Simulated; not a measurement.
# How long does r²SCAN take for SiHSe2F?

SiHSe2F (SMILES F[Si](=[Se])[SeH]) has 5 atoms, and is taken here as neutral and with spin multiplicity 3, which need not be its ground state. A run at the r²SCAN-D4/def2-SVP level (101 basis functions) finished in 16 s, on 1 thread of an Intel Xeon at 2.5 GHz (Skylake/Cascade Lake). Every run below took under a minute.

Neighbour distances: Si–Se 2.29 to 2.36 Å, Si–F 1.62 Å, Se–H 1.45 Å. Single points, computed with an electronic-structure code. Settings: unrestricted. Each one ran with 1 thread of an Intel Xeon at 2.5 GHz (Skylake/Cascade Lake).
- r²SCAN-D4 (def2-SVP, 101 functions; no search from other starts): 16 s; energy −5192.25624 hartree
- HF (STO-3G, 51 functions): 12 s; energy −5131.36255 hartree

No ratio is drawn from the two times, since the runs differ in settings.

The r²SCAN-D4/def2-SVP run was launched with `dft run input.yaml --threads 1 --pin off --max-ram 2610MiB --events-out events.jsonl --progress --plain --runs-dir runs`.

Times are wall-clock times, each measured once on a shared host, where other jobs can slow it. The program was a development build of December 2026, and later builds may differ in speed. Unless noted, its times include a search for a lower state from other starts. The results hold for the settings shown, and need not be converged.
